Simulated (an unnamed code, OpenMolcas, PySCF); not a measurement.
# C2HCl2Si at 11 levels of theory: results, times and hardware

C2HCl2Si (SMILES C#C[Si](Cl)Cl) has 6 atoms, and is taken here as neutral and with spin multiplicity 4, which need not be its ground state. A run at the CCSD(T)/cc-pVDZ level (87 basis functions) finished in 1.7 min in the unnamed code, on 1 thread of an Arm Neoverse V2.

Neighbour distances: Si–Cl 2.04 Å, Si–C 1.80 Å, C–C 1.21 Å, C–H 1.07 Å. Single points, run with the unnamed code. Settings: cc-pVDZ (87 functions); unrestricted. Each one ran with 1 thread of an Arm Neoverse V2.

| Method | Energy (hartree) | Correlation energy (hartree) | Wall time | Notes |
| --- | --- | --- | --- | --- |
| PBE | −1285.89583 | – | 32 s |  |
| revPBE | −1286.27274 | – | 27 s |  |
| r²SCAN | −1286.39940 | – | 69 s |  |
| HF | −1284.11496 | – | 20 s |  |
| B3LYP | −1286.56157 | – | 34 s |  |
| PBE0 | −1286.00701 | – | 36 s |  |
| ωB97M-V | −1286.42376 | – | 4.7 min |  |
| B2PLYP | −1286.01212 | – | 46 s | 17 frozen orbitals |
| MP2 | −1284.64328 | −0.52832 | 20 s | 17 frozen orbitals |
| RPA@PBE0 | −1284.88805 | −0.79947 | 57 s | 17 frozen orbitals |
| CCSD(T) | −1284.71769 | −0.60273 | 1.7 min | 17 frozen orbitals |

No ratio to PBE is drawn for the higher levels, because of different settings or searches for a lower state. MP2 gives 88 % of the correlation energy of CCSD(T).

The geometry is the same as above. Single points, computed with PySCF 2.14.0. Settings: cc-pVDZ (87 functions); unrestricted. Hardware for each run: 1 thread of an Arm Neoverse V1.

| Method | Energy (hartree) | Correlation energy (hartree) | Dipole (D) | Notes |
| --- | --- | --- | --- | --- |
| PBE | −1285.89583 | – | 2.18 |  |
| r²SCAN | −1286.39939 | – | 2.59 |  |
| B3LYP | −1286.56157 | – | 2.55 |  |
| B2PLYP | −1286.01212 | – | – | 17 frozen orbitals |
| CCSD(T) | −1284.71769 | −0.60273 | – | 17 frozen orbitals |

The geometry is the same as above. Single points, computed with OpenMolcas 26.06. Settings: cc-pVDZ (87 functions). Each run used 1 thread of an Intel Xeon 6975P-C (Granite Rapids).

| Method | Energy (hartree) | Dipole (D) | Notes |
| --- | --- | --- | --- |
| PBE | −1285.89583 | 2.18 | unrestricted |
| r²SCAN | −1286.39937 | 2.59 | unrestricted |
| HF | −1284.11496 | 2.96 | unrestricted |
| B3LYP | −1286.56157 | 2.55 | unrestricted |
| CCSD(T) | −1284.71779 | – | 17 frozen orbitals; restricted open-shell |

The CCSD(T) (unnamed code) run was launched with `dft run in.yaml --threads 1 --pin off --max-ram 3480MiB --events-out events.jsonl --progress --plain --runs-dir runs`.

Each time is the wall time of a single run on a shared host, where other jobs can slow it. The times of the unnamed code are those of a development build of December 2026. Unless noted, its times include a search for a lower state from other starts. The results hold for the settings shown, and need not be converged.
